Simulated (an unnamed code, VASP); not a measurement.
# What PBEsol and HSE06 cost for Cs4Ag2BiSbBr12

The system is a periodic cell of composition Cs4Ag2BiSbBr12. A run at the HSE06 level (40 atoms, 1×1×1 k mesh) took 72 s in the unnamed code, on 8 threads of an Intel Xeon Platinum 8259CL (Cascade Lake).

Cell: 40 atoms, space group P4/mmm, edges of 11.136, 11.138 and 11.138 Å, angles of 90°, 34.54 Å³ per atom. Single points, run with the unnamed code. Each run used 8 threads of an Intel Xeon Platinum 8259CL (Cascade Lake).
- PBEsol (plane waves to 420 eV with PAW; 2×2×2 mesh; no spin polarisation): 18 s; gap 0.70 eV
- r²SCAN+SOC (plane waves to 500 eV with fully relativistic PAW; 2×2×2 mesh; noncollinear spin; also fields on a grid): 11 min; gap 0.79 eV
- HSE06 (plane waves to 420 eV with PAW; 1×1×1 mesh; no spin polarisation): 72 s; gap 2.51 eV

No ratio to PBEsol is drawn for r²SCAN+SOC or HSE06, since the runs differ in settings.

The cell is the same as above. Single point with forces and stress, run with VASP 6.6.1. Settings: plane waves to 400 eV with PAW (Ag, Bi_d, Br, Cs_sv, Sb); a 1×1×1 k mesh; no spin polarisation; HSE06 (PRECFOCK = Fast) on one NVIDIA H100 GPU and 4 MPI ranks on an AMD EPYC 7R13 (Zen 3). Result: gap 2.52 eV, pressure 2.0 GPa, largest force 0.661 eV/Å.

The forces show that the atoms are well away from equilibrium.

The HSE06 (unnamed code) run was launched with `dft run input.yaml --threads 8 --pin off --max-ram 40960MiB --backend cpu --events-out ev --progress --plain --runs-dir out`.

Times are wall-clock times, each measured once on a host shared with other jobs, which makes it rough. The times of the unnamed code are those of a development build of December 2026. With spin, its times can include a search for a lower state. Gaps are read on the k mesh, which can miss the band edges. The results hold for the settings shown, and need not be converged.
